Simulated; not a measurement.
Timings for C2H3NO2: LDA, CCSD(T) and more

C2H3NO2 (SMILES O=C=NCO) has 8 atoms, and is taken here as neutral and with spin multiplicity 1. A run at the CCSD(T)/def2-TZVPP level (197 basis functions) needed 99 s, on 2 threads of an Arm Neoverse V1. Every run below took under five minutes.

Neighbour distances: C–O 1.16 to 1.39 Å, C–N 1.20 to 1.44 Å, O–H 0.96 Å, C–H 1.09 Å. Single points, computed with an electronic-structure code. Hardware for each run: 2 threads of an Arm Neoverse V1.

Method        Basis                       Energy (hartree)  Correlation energy (hartree)  HOMO–LUMO gap (eV)  Dipole (D)  Wall time  Notes
LDA           def2-TZVPP (197 functions)  −281.11553        –                             6.02                –           1.2 s
revPBE-D4     def2-TZVPP (197 functions)  −283.26891        –                             6.14                –           1.9 s
B97M-V        def2-TZVPP (197 functions)  −283.27510        –                             6.82                –           9.5 s
r²SCAN-D4     def2-TZVPP (197 functions)  −283.18508        –                             6.73                2.40        4.8 s      also forces
CAM-B3LYP-D4  def2-TZVPP (197 functions)  −283.22172        –                             10.89               –           3.1 s
HSE06-D4      def2-TZVPP (197 functions)  −283.00615        –                             7.77                –           3.0 s
PBE0-D4       def2-TZVPP (197 functions)  −283.01971        –                             8.56                –           2.8 s
PBE-QIDH      def2-TZVPP (197 functions)  −282.96980        –                             –                   –           5.5 s      5 frozen orbitals
MP2           def2-QZVPP (375 functions)  −282.83236        −1.04917                      –                   –           19 s       5 frozen orbitals
RPA@PBE       def2-TZVPP (197 functions)  −283.20971        −1.49819                      –                   –           4.7 s      5 frozen orbitals
CCSD(T)       def2-TZVPP (197 functions)  −282.79804        −1.02733                      –                   –           99 s       5 frozen orbitals

At the same numerical settings on the same kind of machine, PBE-QIDH/def2-TZVPP took about 4.6 times as long as LDA/def2-TZVPP, RPA@PBE/def2-TZVPP about 3.9 times and CCSD(T)/def2-TZVPP about 83 times. No ratio to LDA/def2-TZVPP is drawn for r²SCAN-D4/def2-TZVPP or MP2/def2-QZVPP, since the runs differ in settings.

The CCSD(T)/def2-TZVPP run was launched with:
    dft run in.yaml --threads 2 --pin off --events-out ev --progress --plain --max-ram 4352MiB

Times are wall-clock times, each measured once on a shared host, where other jobs can slow it. The program was a development build of December 2026, and later builds may differ in speed. Unless noted, its times include a search for a lower state from other starts. The results hold for the settings shown, and need not be converged.
